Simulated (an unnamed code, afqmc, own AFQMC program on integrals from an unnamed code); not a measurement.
# The cost of calculations on CH2B

CH2B has 4 atoms, and is taken here as neutral and with spin multiplicity 2. A run at the CCSDT(Q)/cc-pVTZ level (88 basis functions) needed 12 s in the unnamed code, on one NVIDIA H100 GPU and 2 threads of an AMD EPYC 7R13 (Zen 3).

Neighbour distances: B–C 1.38 Å, C–H 1.09 Å. The geometry need not be a minimum. Single points, computed with the unnamed code.

| Method | Basis | Energy (hartree) | Correlation energy (hartree) | Wall time | Hardware | Notes |
| --- | --- | --- | --- | --- | --- | --- |
| PBE | cc-pVTZ (88 functions) | −63.92104 | – | 1.6 s | 1 × NVIDIA H100 + 2 threads, AMD EPYC 7R13 (Zen 3) | unrestricted |
| r²SCAN | cc-pVTZ (88 functions) | −63.97994 | – | 2.4 s | 1 × NVIDIA H100 + 2 threads, AMD EPYC 7R13 (Zen 3) | unrestricted |
| HF | cc-pVTZ (88 functions) | −63.60195 | – | 0.94 s | 1 thread, AMD EPYC 7R13 (Zen 3) | unrestricted |
| B3LYP | cc-pVTZ (88 functions) | −64.02789 | – | 2.9 s | 1 × NVIDIA H100 + 2 threads, AMD EPYC 7R13 (Zen 3) | unrestricted |
| PBE0 | cc-pVTZ (88 functions) | −63.93108 | – | 1.8 s | 1 × NVIDIA H100 + 2 threads, AMD EPYC 7R13 (Zen 3) | unrestricted |
| ωB97M-V | cc-pVTZ (88 functions) | −63.98163 | – | 3.4 s | 1 × NVIDIA H100 + 2 threads, AMD EPYC 7R13 (Zen 3) | unrestricted |
| B2PLYP | cc-pVTZ (88 functions) | −63.95542 | – | 1.6 s | 1 × NVIDIA H100 + 2 threads, AMD EPYC 7R13 (Zen 3) | 2 frozen orbitals; unrestricted |
| MP2 | cc-pVDZ (38 functions) | −63.76284 | −0.17727 | 0.51 s | 1 thread, Arm Neoverse V1 | 2 frozen orbitals; unrestricted |
| RPA@PBE | cc-pVTZ (88 functions) | −63.99818 | −0.41563 | 2.3 s | 1 × NVIDIA H100 + 2 threads, AMD EPYC 7R13 (Zen 3) | 2 frozen orbitals; unrestricted |
| SC-NEVPT2(3,3) | cc-pVDZ (38 functions) | −63.77238 | – | 0.51 s | 1 thread, Arm Neoverse V1 | frozen core; restricted open-shell |
| CCSD(T) | cc-pVTZ (88 functions) | −63.85967 | −0.25772 | 3.0 s | 1 × NVIDIA H100 + 2 threads, AMD EPYC 7R13 (Zen 3) | 2 frozen orbitals; unrestricted |
| CCSD(T) | def2-QZVPPD (192 functions) | −63.87685 | −0.27005 | 20 s | 1 × NVIDIA H100 + 1 thread, AMD EPYC 7R13 (Zen 3) | 2 frozen orbitals; unrestricted |
| CCSDT(Q) | cc-pVTZ (88 functions) | −63.86151 | −0.25955 | 12 s | 1 × NVIDIA H100 + 2 threads, AMD EPYC 7R13 (Zen 3) | 2 frozen orbitals; unrestricted |
| CCSDTQ | STO-3G (12 functions) | −62.87085 | −0.12573 | 44 s | 1 thread, Arm Neoverse V1 | no frozen orbitals; restricted open-shell |

No ratio to PBE/cc-pVTZ is drawn for the higher levels, because of different hardware or settings or searches for a lower state. ⟨S²⟩ of the unrestricted determinant reaches 0.92, against 0.75 for a pure spin state. CCSDT(Q)/cc-pVTZ lies 1.84 millihartree below CCSD(T)/cc-pVTZ. The T1 diagnostic reaches 0.050, so coupled cluster is less dependable here than usual. A busy host probably lengthened the runs of B3LYP/cc-pVTZ and ωB97M-V/cc-pVTZ.

The geometry is the same as above. Single points, computed with afqmc (an in-house AFQMC program). Settings: unrestricted; 9 correlated electrons; integrals made beforehand.

| Method | Basis | Energy (hartree) | Hardware | Notes |
| --- | --- | --- | --- | --- |
| AFQMC/HF | cc-pVDZ (38 functions) | −63.80215 | 1 thread, Arm Neoverse V1 | phaseless, with the HF trial state; statistical error 1.89 millihartree |
| AFQMC/HF | cc-pVTZ (88 functions) | −63.86041 | 1 × NVIDIA H100 + 2 threads, AMD EPYC 7R13 (Zen 3) | phaseless, with the HF trial state; statistical error 0.84 millihartree |

The CCSDT(Q)/cc-pVTZ run was launched with `dft run in.yaml --threads 2 --pin off --events-out ev --progress --plain --max-ram 15360MiB --backend cuda --devices 0, --max-vram 18GiB`.

Times are wall-clock times, each measured once on a host shared with other jobs, which makes it rough. Other jobs may have used the GPU too. The times of the unnamed code are those of a development build of December 2026. Unless noted, its times include a search for a lower state from other starts. The results hold for the settings shown, and need not be converged.
